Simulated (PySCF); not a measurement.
C4H7NOSi at 2 levels of theory: results, times and hardware

C4H7NOSi (SMILES C#C[SiH](N)OC=C) has 14 atoms, and is taken here as neutral and with spin multiplicity 1. An NMR calculation at the PBE0/pcSseg-1 level (161 basis functions) finished in 28 s in PySCF, on 1 thread of an Intel Xeon Platinum 8488C (Sapphire Rapids). Every run below took under a minute.

Neighbour distances include: Si–O 1.63 Å, Si–N 1.71 Å, Si–C 1.86 Å, C–O 1.34 Å. NMR calculations, computed with PySCF 2.14.0 (with in-house routines). Settings: pcSseg-1 (161 functions); density fitting.

Method  Mean C shielding (ppm)  Mean H shielding (ppm)  HOMO–LUMO gap (eV)  Wall time  Hardware                                               Notes
PBE0    76.8                    28.26                   6.45                28 s       1 thread, Intel Xeon Platinum 8488C (Sapphire Rapids)  also field gradients
X3LYP   72.3                    28.17                   6.34                24 s       1 thread, Intel Xeon Platinum 8259CL (Cascade Lake)    continuum solvent, dichloromethane

No ratio is drawn from the two times, since the runs differ in hardware and settings.

Each time is the wall time of a single run on a host shared with other jobs, which makes it rough. The results hold for the settings shown, and need not be converged.
